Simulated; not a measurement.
# The cost of calculations on C3H4F

C3H4F has 8 atoms, and is taken here with a charge of −1 and with spin multiplicity 1. A run at the CCSD(T)/def2-TZVPPD level (219 basis functions) needed 1.7 min, on 2 threads of an Arm Neoverse V2. Every run below took under five minutes.

Neighbour distances: C–C 1.21 to 1.44 Å, C–H 1.06 to 1.17 Å. No bond of normal length joins C3H4 and F, which come within 1.50 Å. Single points, run with an electronic-structure code. Settings: def2-TZVPPD (219 functions). Hardware for each run: 2 threads of an Arm Neoverse V2.
- PBE-D4: 1.9 s; energy −216.37311 hartree
- r²SCAN-D4: 3.9 s; energy −216.50099 hartree
- B3LYP-D4: 3.0 s; energy −216.63724 hartree
- PBE0-D4: 2.6 s; energy −216.37435 hartree, HOMO–LUMO gap 5.13 eV
- ωB97M-V: 9.0 s; energy −216.53313 hartree
- CCSD(T) (4 frozen orbitals): 1.7 min; energy −216.20838 hartree, correlation energy −0.82664 hartree

On like hardware and at like settings, r²SCAN-D4 took about 2.1 times as long as PBE-D4, ωB97M-V about 4.9 times and CCSD(T) about 55 times.

The CCSD(T) run was launched with `dft run in.yaml --threads 2 --pin off --events-out ev --progress --plain --max-ram 4352MiB`.

Each time is the wall time of a single run on a shared host, where other jobs can slow it. The times of the program are those of a development build of December 2026. Unless noted, its times include a search for a lower state from other starts. The results hold for the settings shown, and need not be converged.
